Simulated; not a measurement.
CHB2: results and run times by method

CHB2 (SMILES [BH+][B-]#[C+]) has 4 atoms, and is taken here with a charge of +1 and with spin multiplicity 1. A run at the r²SCAN-D4/def2-SVP level (47 basis functions) finished in 4.5 s, on 1 thread of an Arm Neoverse V1. Every run below took under ten seconds.

Neighbour distances: B–C 1.32 Å, B–B 1.52 Å, B–H 1.16 Å. Single points, run with an electronic-structure code. Each one ran with 1 thread of an Arm Neoverse V1.

Method     Basis                    Energy (hartree)  Wall time  Notes
r²SCAN-D4  def2-SVP (47 functions)  −87.57507         4.5 s      no search from other starts
HF         STO-3G (16 functions)    −86.12339         0.12 s

No ratio is drawn from the two times, since the runs differ in settings.

The r²SCAN-D4/def2-SVP run was launched with:
    dft run input.yaml --threads 1 --pin off --max-ram 2610MiB --events-out events.jsonl --progress --plain --runs-dir runs

Each time is the wall time of a single run on a host shared with other jobs, which makes it rough. The times of the program are those of a development build of December 2026. Unless noted, its times include a search for a lower state from other starts. The results hold for the settings shown, and need not be converged.
